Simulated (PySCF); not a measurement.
# How long does PBE0 take for C4H4N2?

C4H4N2 (SMILES C=NC(=C)C#N) has 10 atoms, and is taken here as neutral and with spin multiplicity 1. An NMR calculation at the PBE0/pcSseg-1 level (122 basis functions) took 7.7 s in PySCF, on 1 thread of an Arm Neoverse V1.

Neighbour distances: C–N 1.15 to 1.39 Å, C–C 1.34 to 1.43 Å, C–H 1.08 to 1.09 Å. NMR calculations, run with PySCF 2.14.0 (with in-house routines). Settings: density fitting. Each run used 1 thread of an Arm Neoverse V1.

| Method | Basis | Mean C shielding (ppm) | Mean H shielding (ppm) | HOMO–LUMO gap (eV) | Wall time | Notes |
| --- | --- | --- | --- | --- | --- | --- |
| BP86 | 3-21G (62 functions) | 87.8 | 25.68 | 3.29 | 4.5 s |  |
| PBE0 | pcSseg-1 (122 functions) | 47.6 | 24.56 | 5.66 | 7.7 s | also field gradients |
| ωB97X-D | pcSseg-1 (122 functions) | 46.8 | 24.67 | 9.25 | 9.3 s | also field gradients |

No ratio to BP86/3-21G is drawn for PBE0/pcSseg-1 or ωB97X-D/pcSseg-1, since the runs differ in settings.

Times are wall-clock times, each measured once on a shared host, where other jobs can slow it. The results hold for the settings shown, and need not be converged.
